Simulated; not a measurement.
What PBE and MP2 cost for Hg3Te3

Hg3Te3 has 6 atoms, and is taken here as neutral and with spin multiplicity 1. A run at the MP2/def2-TZVP level (279 basis functions) needed 15 s, on 4 threads of an AMD EPYC 7R43 (Zen 3), building on an earlier run. Every run below took under a minute.

Neighbour distances: Hg–Hg 3.15 Å, Hg–Te 2.76 to 2.77 Å, Te–Te 2.80 Å. No bond of normal length joins Hg2Te3 and Hg, which come within 3.48 Å. Single points, computed with an electronic-structure code. Settings: def2-TZVP (279 functions); no search from other starts; core potential; started from an earlier run. Each run used 4 threads of an AMD EPYC 7R43 (Zen 3).

Method     Energy (hartree)  Correlation energy (hartree)  HOMO–LUMO gap (eV)  Dipole (D)  Wall time  Notes
PBE-D4     −1264.84225       –                             1.20                0.23        7.0 s      also forces
r²SCAN-D4  −1265.25024       –                             1.43                –           12 s
PBE0-D4    −1264.76510       –                             2.67                –           17 s
ωB97M-V    −1264.37799       –                             6.17                –           34 s
ωB97X-V    −1264.55021       –                             6.36                –           27 s
MP2        −1261.47556       −2.74319                      –                   –           15 s       12 frozen orbitals

No ratio to PBE-D4 is drawn for the higher levels, since the runs differ in settings.

The MP2 run was launched with:
    dft run in.yaml --threads 4 --pin off --events-out ev --progress --plain --max-ram 4787MiB

Times are wall-clock times, each measured once on a host shared with other jobs, which makes it rough. The program was a development build of December 2026, and later builds may differ in speed. The results hold for the settings shown, and need not be converged.
